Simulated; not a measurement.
# The cost of calculations on C4H10BFO

C4H10BFO (SMILES CC(C)(C)B(O)F) has 17 atoms, and is taken here as neutral and with spin multiplicity 3, which need not be its ground state. A run at the PBE0/def2-SVPD level (226 basis functions) took 16 s, on 4 threads of an Arm Neoverse V1.

Neighbour distances include: B–F 1.36 Å, B–O 1.36 Å, C–C 1.54 to 1.55 Å, B–C 1.58 Å. Single point, computed with an electronic-structure code. Settings: def2-SVPD (226 functions); unrestricted. PBE0 took 16 s on 4 threads of an Arm Neoverse V1. Result: energy −357.58908 hartree.

Another geometry was used too. Neighbour distances include: B–F 1.35 Å, B–O 1.33 Å, C–C 1.53 to 1.54 Å, B–C 1.61 Å. Single point, run with an electronic-structure code. Settings: def2-SVP (148 functions); unrestricted; no search from other starts. r²SCAN-D4 took 4.2 s on 4 threads of an Arm Neoverse V1. Result: energy −357.76987 hartree.

The PBE0/def2-SVPD run was launched with `dft run input.yaml --threads 4 --pin off --max-ram 7830MiB --events-out events.jsonl --progress --plain --runs-dir runs`.

Times are wall-clock times, each measured once on a shared host, where other jobs can slow it. The program was a development build of December 2026, and later builds may differ in speed. Unless noted, its times include a search for a lower state from other starts. Results belong to these settings; their convergence is not shown here.
